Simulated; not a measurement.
# What PBE and r²SCAN cost for Ti3Pb2O2

The system is a crystal of composition Ti3Pb2O2. A run at the r²SCAN level (7 atoms, 10×10×4 k mesh) took 20 s, on 1 thread of an AMD EPYC 9R45 (Zen 5). Every run below took under five minutes.

Starting cell: 7 atoms, space group P4/mmm, edges of 4.341, 4.341 and 7.954 Å, angles of 90°, 21.41 Å³ per atom. Relaxation of cell and atoms, computed with an electronic-structure code. Further output: populations. Settings: plane waves to 420 eV with PAW; a 4×4×2 k mesh; spin-polarised. PBE took 71 s on 1 thread of an AMD EPYC 9R45 (Zen 5). Result: relaxed volume 27.01 Å³/atom, no gap.

Another cell: 7 atoms, space group P4/mmm, edges of 3.555, 3.555 and 9.948 Å, angles of 90°, 17.96 Å³ per atom. Single point with forces and stress, computed with an electronic-structure code. Settings: plane waves to 500 eV with PAW; a 10×10×4 k mesh; no spin polarisation. r²SCAN took 20 s on 1 thread of an AMD EPYC 9R45 (Zen 5). Result: no gap, pressure −2.3 GPa, largest force 0.228 eV/Å.

The r²SCAN run was launched with `dft run input.yaml --threads 1 --pin off --max-ram 2560MiB --backend cpu --events-out ev --progress --plain --runs-dir out`.

Each time is the wall time of a single run on a shared host, where other jobs can slow it. The times of the program are those of a development build of December 2026. Some runs may not have reached the lowest state. Results belong to these settings; their convergence is not shown here.
